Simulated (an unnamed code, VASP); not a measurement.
# What PBE and r²SCAN cost for Sb2O3

The system is a crystal of composition Sb2O3. A run at the r²SCAN level (10 atoms, 5×5×5 k mesh) took 6.7 min in VASP, with 1 MPI rank on an Intel Xeon (Emerald Rapids).

Starting cell: 10 atoms, space group Pn-3m, edges of 5.625 Å, angles of 90°, 17.80 Å³ per atom. Relaxation of cell and atoms, run with the unnamed code. Settings: plane waves to 420 eV with PAW; a 4×4×4 k mesh; no spin polarisation; PBE. Result: relaxed volume 15.85 Å³/atom, no gap.

Another cell: 10 atoms, space group Pn-3m, edges of 5.357 Å, angles of 90°, 15.37 Å³ per atom. Single point, computed with VASP 6.6.1. Settings: plane waves to 660 eV with PAW (O, Sb); a 5×5×5 k mesh; no spin polarisation. r²SCAN took 6.7 min with 1 MPI rank on an Intel Xeon (Emerald Rapids). Result: no gap, pressure −2.9 GPa.

The time of r²SCAN includes a first step with PBE, which took 2.2 min.

Each step of the r²SCAN run was launched with `mpirun -np 1 vasp_std > vasp.out`.

Each time is the wall time of a single run on a host shared with other jobs, which makes it rough. Results belong to these settings; their convergence is not shown here.
